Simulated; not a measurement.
# The cost of calculations on C6H9NO

C6H9NO (SMILES C=NCC1CC=C1O) has 17 atoms, and is taken here as neutral and with spin multiplicity 1. A run at the CCSD(T)/def2-SVP level (157 basis functions) finished in 2.5 min, on 2 threads of an Intel Xeon at 2.5 GHz (Skylake/Cascade Lake).

Neighbour distances include: C–O 1.34 Å, C–N 1.26 to 1.46 Å, C–C 1.35 to 1.57 Å, O–H 0.98 Å. Single points, run with an electronic-structure code. Hardware for each run: 2 threads of an Intel Xeon at 2.5 GHz (Skylake/Cascade Lake).
- MP2 (def2-TZVPP, 374 functions; 8 frozen orbitals): 65 s; energy −363.23385 hartree, correlation energy −1.42101 hartree
- CCSD(T) (def2-SVP, 157 functions; 8 frozen orbitals): 2.5 min; energy −362.67038 hartree, correlation energy −1.26650 hartree

No cost ratio is given, since the runs differ in settings.

Another geometry was used too. Neighbour distances include: C–O 1.35 Å, C–N 1.25 to 1.43 Å, C–C 1.33 to 1.55 Å, O–H 0.96 Å. Single point, run with an electronic-structure code. Settings: def2-SVP (157 functions); no search from other starts. r²SCAN-D4 took 9.0 s on 2 threads of an Intel Xeon at 2.5 GHz (Skylake/Cascade Lake). Result: energy −363.46463 hartree, HOMO–LUMO gap 4.57 eV.

The CCSD(T)/def2-SVP run was launched with `dft run input.yaml --threads 2 --pin off --max-ram 5220MiB --events-out events.jsonl --progress --plain --runs-dir runs`.

Times are wall-clock times, each measured once on a shared host, where other jobs can slow it. The times of the program are those of a development build of December 2026. Unless noted, its times include a search for a lower state from other starts. Results belong to these settings; their convergence is not shown here.
